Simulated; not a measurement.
# Timings for CdSiH3OCl: LDA, CCSD(T) and more

CdSiH3OCl (SMILES [SiH3][O][Cd][Cl]) has 7 atoms, and is taken here as neutral and with spin multiplicity 1. A run at the CCSD(T)/def2-TZVPP level (213 basis functions) needed 2.5 min, on 4 threads of an Arm Neoverse V1. Every run below took under five minutes.

Neighbour distances: Cd–Cl 2.26 Å, Cd–O 1.95 Å, Si–O 1.63 Å, Si–H 1.49 Å. Single points, computed with an electronic-structure code. Settings: core potential. Each run used 4 threads of an Arm Neoverse V1.

| Method | Basis | Energy (hartree) | Correlation energy (hartree) | HOMO–LUMO gap (eV) | Dipole (D) | Wall time | Notes |
| --- | --- | --- | --- | --- | --- | --- | --- |
| LDA | def2-TZVPP (213 functions) | −991.13344 | – | 3.74 | – | 1.5 s |  |
| revPBE-D4 | def2-TZVPP (213 functions) | −994.52366 | – | 3.97 | – | 1.8 s |  |
| B97M-V | def2-TZVPP (213 functions) | −994.41391 | – | 4.40 | – | 8.0 s |  |
| r²SCAN-D4 | def2-TZVPP (213 functions) | −994.60024 | – | 4.47 | 0.07 | 4.7 s | also forces |
| BHLYP-D4 | def2-TZVPP (213 functions) | −994.51867 | – | 8.42 | – | 2.7 s |  |
| HSE06-D4 | def2-TZVPP (213 functions) | −994.25511 | – | 5.45 | – | 2.8 s |  |
| PBE0-D4 | def2-TZVPP (213 functions) | −994.27417 | – | 6.23 | – | 2.4 s |  |
| PBE-QIDH | def2-TZVPP (213 functions) | −994.05055 | – | – | – | 4.4 s | 11 frozen orbitals |
| MP2 | def2-QZVPP (375 functions) | −993.49060 | −1.39104 | – | – | 11 s | 11 frozen orbitals |
| RPA@PBE | def2-TZVPP (213 functions) | −993.85451 | −1.85414 | – | – | 4.1 s | 11 frozen orbitals |
| CCSD(T) | def2-TZVPP (213 functions) | −993.37082 | −1.30168 | – | – | 2.5 min | 11 frozen orbitals |

At the same numerical settings on the same kind of machine, PBE-QIDH/def2-TZVPP took about 3.0 times as long as LDA/def2-TZVPP, RPA@PBE/def2-TZVPP about 2.8 times and CCSD(T)/def2-TZVPP about 100 times. No ratio to LDA/def2-TZVPP is drawn for r²SCAN-D4/def2-TZVPP or MP2/def2-QZVPP, since the runs differ in settings.

The CCSD(T)/def2-TZVPP run was launched with `dft run in.yaml --threads 4 --pin off --events-out ev --progress --plain --max-ram 10444MiB`.

Each time is the wall time of a single run on a host shared with other jobs, which makes it rough. The program was a development build of December 2026, and later builds may differ in speed. Unless noted, its times include a search for a lower state from other starts. Results belong to these settings; their convergence is not shown here.
